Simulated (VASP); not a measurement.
# How long does r²SCAN take for Cs2UBr6?

The system is a crystal of composition Cs2UBr6. A run at the r²SCAN level (9 atoms, 4×4×4 k mesh) needed 20 min in VASP, with 8 MPI ranks on an Intel Xeon Platinum 8375C (Ice Lake).

Cell: 9 atoms, space group P-3m1, edges of 7.864, 7.864 and 6.345 Å, angles of 90°, 90° and 60°, 37.76 Å³ per atom. Single points with forces and stress, run with VASP 6.6.1. Settings: plane waves to 800 eV with PAW (Br, Cs_sv, U); no spin polarisation.

| Method | k mesh | Gap (eV) | Pressure (GPa) | Largest force (eV/Å) | Wall time | Hardware |
| --- | --- | --- | --- | --- | --- | --- |
| PBE | 4×4×5 | none | 1.4 | 0.253 | 2.1 min | 8 MPI ranks, Intel Xeon 6975P-C (Granite Rapids) |
| r²SCAN | 4×4×4 | none | 0.7 | 0.223 | 20 min | 8 MPI ranks, Intel Xeon Platinum 8375C (Ice Lake) |

No cost ratio is given, since the runs differ in hardware and settings. The time of r²SCAN includes a first step with PBE, which took 5.6 min.

Each step of the r²SCAN run was launched with `mpirun -np 8 vasp_std > vasp.out`.

Each time is the wall time of a single run on a host shared with other jobs, which makes it rough. The results hold for the settings shown, and need not be converged.
